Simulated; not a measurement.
C2H6AlFSi2: results and run times by method

C2H6AlFSi2 (SMILES C=[C]1[AlH][SiH2][SiH]1F) has 12 atoms, and is taken here as neutral and with spin multiplicity 1. A run at the CCSD(T)/def2-TZVPP level (303 basis functions) finished in 11 min, on 4 threads of an AMD EPYC 7B13 (Zen 3).

Neighbour distances include: Si–Si 2.35 Å, Al–Si 2.45 Å, Si–F 1.61 Å, Si–C 1.86 Å. Single points, run with an electronic-structure code. Each run used 4 threads of an AMD EPYC 7B13 (Zen 3).

Method     Basis                       Energy (hartree)  Correlation energy (hartree)  HOMO–LUMO gap (eV)  Dipole (D)  Wall time  Notes
LDA        def2-TZVPP (303 functions)  −996.44708        –                             2.35                –           2.1 s
revPBE-D4  def2-TZVPP (303 functions)  −1000.99863       –                             2.49                –           3.2 s
B97M-V     def2-TZVPP (303 functions)  −1000.96623       –                             2.79                –           11 s
r²SCAN-D4  def2-TZVPP (303 functions)  −1001.03255       –                             2.81                1.85        6.5 s      also forces
HSE06-D4   def2-TZVPP (303 functions)  −1000.62940       –                             3.47                –           7.0 s
LC-ωPBE    def2-TZVPP (303 functions)  −1000.81261       –                             8.73                –           5.5 s
PBE0-D4    def2-TZVPP (303 functions)  −1000.65788       –                             4.23                –           5.5 s
B2PLYP     def2-TZVPP (303 functions)  −1000.71251       –                             –                   –           8.5 s      18 frozen orbitals
MP2        def2-TZVP (240 functions)   −999.42521        −0.85456                      –                   –           14 s       18 frozen orbitals
RPA@PBE    def2-TZVPP (303 functions)  −999.98268        −1.49210                      –                   –           7.0 s      18 frozen orbitals
CCSD(T)    def2-TZVPP (303 functions)  −999.54172        −0.96952                      –                   –           11 min     18 frozen orbitals

With matching settings and hardware, B2PLYP/def2-TZVPP took about 4.1 times as long as LDA/def2-TZVPP, RPA@PBE/def2-TZVPP about 3.4 times and CCSD(T)/def2-TZVPP about 310 times. No ratio to LDA/def2-TZVPP is drawn for r²SCAN-D4/def2-TZVPP or MP2/def2-TZVP, since the runs differ in settings.

The CCSD(T)/def2-TZVPP run was launched with:
    dft run in.yaml --threads 4 --pin off --events-out ev --progress --plain --max-ram 10444MiB

Each time is the wall time of a single run on a shared host, where other jobs can slow it. The program was a development build of December 2026, and later builds may differ in speed. Unless noted, its times include a search for a lower state from other starts. The results hold for the settings shown, and need not be converged.
